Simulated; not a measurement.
# What PBE and PBE0 cost for C11H17NO2

C11H17NO2 has 31 atoms, and is taken here with a charge of −1 and with spin multiplicity 2. A run at the PBE0-D4/def2-SVP level (281 basis functions) took 34 s, on 4 threads of an Arm Neoverse V1. Every run below took under a minute.

Neighbour distances: C–O 1.26 to 1.28 Å, C–N 1.49 to 1.51 Å, C–C 1.40 to 1.52 Å, C–H 1.10 to 1.13 Å. No bond of normal length joins C4H12N and C7H5O2, which come within 1.80 Å. Single points, computed with an electronic-structure code. Settings: def2-SVP (281 functions); unrestricted; no search from other starts. Each run used 4 threads of an Arm Neoverse V1.

| Method | Energy (hartree) | Wall time | Notes |
| --- | --- | --- | --- |
| PBE-D4 | −633.31923 | 16 s | started from an earlier run |
| PBE0-D4 | −633.35707 | 34 s |  |

No cost ratio is given, since the runs differ in settings. The highest filled level lies above zero in at least one run, where the extra charge is then held only by the finite basis.

The PBE0-D4 run was launched with `dft run in.yaml --threads 4 --pin off --events-out ev --progress --plain --max-ram 6963MiB`.

Each time is the wall time of a single run on a host shared with other jobs, which makes it rough. The program was a development build of December 2026, and later builds may differ in speed. Results belong to these settings; their convergence is not shown here.
